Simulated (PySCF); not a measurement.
C7H9F: results and run times by method

C7H9F (SMILES CC1=C(F)C2CC2C1) has 17 atoms, and is taken here as neutral and with spin multiplicity 1. An NMR calculation at the PBE0/pcSseg-1 level (181 basis functions) took 24 s in PySCF, on 1 thread of an Arm Neoverse V1. Every run below took under a minute.

Neighbour distances: C–F 1.35 Å, C–C 1.33 to 1.52 Å, C–H 1.08 to 1.09 Å. NMR calculations with field gradients, run with PySCF 2.14.0 (with in-house routines). Settings: density fitting.

Method  Basis                     Mean C shielding (ppm)  Mean H shielding (ppm)  HOMO–LUMO gap (eV)  Wall time  Hardware
revPBE  def2-SVP (157 functions)  138.5                   30.42                   5.04                27 s       1 thread, Intel Xeon Platinum 8488C (Sapphire Rapids)
PBE0    pcSseg-1 (181 functions)  130.1                   30.16                   7.13                24 s       1 thread, Arm Neoverse V1

No cost ratio is given, since the runs differ in hardware and settings.

Times are wall-clock times, each measured once on a shared host, where other jobs can slow it. Results belong to these settings; their convergence is not shown here.
